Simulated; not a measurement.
# The cost of calculations on CH7AlBInO

CH7AlBInO (SMILES C[BH][Al]([OH])[InH2]) has 12 atoms, and is taken here as neutral and with spin multiplicity 1. A run at the CCSD(T)/def2-TZVPP level (283 basis functions) took 82 s, on 4 threads of an Intel Xeon 6975P-C (Granite Rapids). Every run below took under five minutes.

Neighbour distances include: In–Al 2.68 Å, Al–O 1.71 Å, Al–B 2.14 Å, B–C 1.56 Å. Single points, computed with an electronic-structure code. Settings: core potential. Each one ran with 4 threads of an Intel Xeon 6975P-C (Granite Rapids).

| Method | Basis | Energy (hartree) | Correlation energy (hartree) | HOMO–LUMO gap (eV) | Dipole (D) | Wall time | Notes |
| --- | --- | --- | --- | --- | --- | --- | --- |
| BLYP-D4 | def2-TZVPP (283 functions) | −574.94901 | – | 2.10 | – | 1.7 s |  |
| revPBE-D4 | def2-TZVPP (283 functions) | −575.00173 | – | 2.14 | – | 1.8 s |  |
| B97M-V | def2-TZVPP (283 functions) | −574.96424 | – | 2.38 | – | 5.0 s |  |
| r²SCAN-D4 | def2-TZVPP (283 functions) | −574.99097 | – | 2.51 | 2.90 | 3.0 s | also forces |
| CAM-B3LYP-D4 | def2-TZVPP (283 functions) | −574.95219 | – | 6.02 | – | 2.8 s |  |
| HSE06-D4 | def2-TZVPP (283 functions) | −574.73399 | – | 3.12 | – | 2.6 s |  |
| PBE0-D4 | def2-TZVPP (283 functions) | −574.75021 | – | 3.87 | – | 2.2 s |  |
| B2PLYP | def2-TZVPP (283 functions) | −574.57858 | – | – | – | 4.3 s | 12 frozen orbitals |
| MP2 | def2-QZVPP (533 functions) | −573.82502 | −1.11207 | – | – | 21 s | 12 frozen orbitals |
| RPA@PBE | def2-TZVPP (283 functions) | −574.06915 | −1.43899 | – | – | 7.0 s | 12 frozen orbitals |
| CCSD(T) | def2-TZVPP (283 functions) | −573.65319 | −0.95528 | – | – | 82 s | 12 frozen orbitals |

With matching settings and hardware, B2PLYP/def2-TZVPP took about 2.5 times as long as BLYP-D4/def2-TZVPP, RPA@PBE/def2-TZVPP about 4.1 times and CCSD(T)/def2-TZVPP about 48 times. No ratio to BLYP-D4/def2-TZVPP is drawn for r²SCAN-D4/def2-TZVPP or MP2/def2-QZVPP, since the runs differ in settings.

The CCSD(T)/def2-TZVPP run was launched with `dft run in.yaml --threads 4 --pin off --events-out ev --progress --plain --max-ram 10444MiB`.

Each time is the wall time of a single run on a host shared with other jobs, which makes it rough. The times of the program are those of a development build of December 2026. Unless noted, its times include a search for a lower state from other starts. Results belong to these settings; their convergence is not shown here.
